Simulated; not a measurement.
# What MP2 and CCSD(T) cost for BSi3H9O

BSi3H9O (SMILES [BH2-]1[OH+][SiH2][SiH2][SiH2]1) has 14 atoms, and is taken here as neutral and with spin multiplicity 1. A run at the CCSD(T)/def2-SVP level (127 basis functions) finished in 6.0 s, on 2 threads of an Intel Xeon 6975P-C (Granite Rapids). Every run below took under ten seconds.

Neighbour distances include: Si–Si 2.36 to 2.38 Å, Si–O 1.77 Å, B–Si 2.04 Å, B–O 1.66 Å. Single points, computed with an electronic-structure code. Each run used 2 threads of an Intel Xeon 6975P-C (Granite Rapids).
- MP2 (def2-TZVPP, 314 functions; 17 frozen orbitals): 6.9 s; energy −972.40374 hartree, correlation energy −0.73467 hartree
- CCSD(T) (def2-SVP, 127 functions; 17 frozen orbitals): 6.0 s; energy −971.92146 hartree, correlation energy −0.68151 hartree

No cost ratio is given, since the runs differ in settings.

The CCSD(T)/def2-SVP run was launched with `dft run input.yaml --threads 2 --pin off --max-ram 5220MiB --events-out events.jsonl --progress --plain --runs-dir runs`.

Times are wall-clock times, each measured once on a host shared with other jobs, which makes it rough. The program was a development build of December 2026, and later builds may differ in speed. Unless noted, its times include a search for a lower state from other starts. The results hold for the settings shown, and need not be converged.
